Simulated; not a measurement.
# BSiNH6F2: results and run times by method

BSiNH6F2 has 11 atoms, and is taken here as neutral and with spin multiplicity 1. A run at the CCSD(T)/def2-TZVPP level (250 basis functions) took 43 s, on 8 threads of an Intel Xeon Platinum 8488C (Sapphire Rapids).

Neighbour distances include: B–Si 2.37 Å, B–F 1.35 Å, B–N 1.54 Å, Si–H 1.49 Å. No bond of normal length joins BSiNH5F2 and H, which come within 1.31 Å. The geometry comes from a search for a transition state. Single points, computed with an electronic-structure code. Hardware for each run: 8 threads of an Intel Xeon Platinum 8488C (Sapphire Rapids).

| Method | Basis | Energy (hartree) | Correlation energy (hartree) | HOMO–LUMO gap (eV) | Wall time | Notes |
| --- | --- | --- | --- | --- | --- | --- |
| BLYP-D4 | def2-TZVPP (250 functions) | −572.54948 | – | – | 0.85 s |  |
| PBE-D4 | def2-TZVPP (250 functions) | −572.14813 | – | – | 0.90 s |  |
| B97M-V | def2-TZVPP (250 functions) | −572.44701 | – | – | 2.4 s |  |
| r²SCAN-D4 | def2-TZVPP (250 functions) | −572.43957 | – | – | 1.3 s |  |
| HF | STO-3G (35 functions) | −563.26404 | – | – | 0.10 s |  |
| B3LYP-D4 | def2-TZVPP (250 functions) | −572.63362 | – | – | 1.1 s |  |
| PBE0-D4 | def2-TZVPP (250 functions) | −572.18349 | – | 6.95 | 1.2 s |  |
| ωB97M-V | def2-TZVPP (250 functions) | −572.47267 | – | – | 2.8 s |  |
| B2PLYP | def2-TZVPP (250 functions) | −572.28941 | – | – | 2.2 s | 9 frozen orbitals |
| MP2 | def2-QZVPP (478 functions) | −571.70151 | −1.06337 | – | 8.5 s | 9 frozen orbitals |
| RPA@PBE | def2-TZVPP (250 functions) | −572.12419 | −1.57442 | – | 2.2 s | 9 frozen orbitals |
| CCSD(T) | def2-TZVPP (250 functions) | −571.66741 | −1.05091 | – | 43 s | 9 frozen orbitals |

On like hardware and at like settings, B2PLYP/def2-TZVPP took about as long as B97M-V/def2-TZVPP, RPA@PBE/def2-TZVPP about as long and CCSD(T)/def2-TZVPP about 18 times as long. No ratio to B97M-V/def2-TZVPP is drawn for MP2/def2-QZVPP, since the runs differ in settings.

The CCSD(T)/def2-TZVPP run was launched with `dft run in.yaml --threads 8 --pin off --events-out ev --progress --plain --max-ram 19148MiB`.

Times are wall-clock times, each measured once on a shared host, where other jobs can slow it. The program was a development build of December 2026, and later builds may differ in speed. Unless noted, its times include a search for a lower state from other starts. The results hold for the settings shown, and need not be converged.
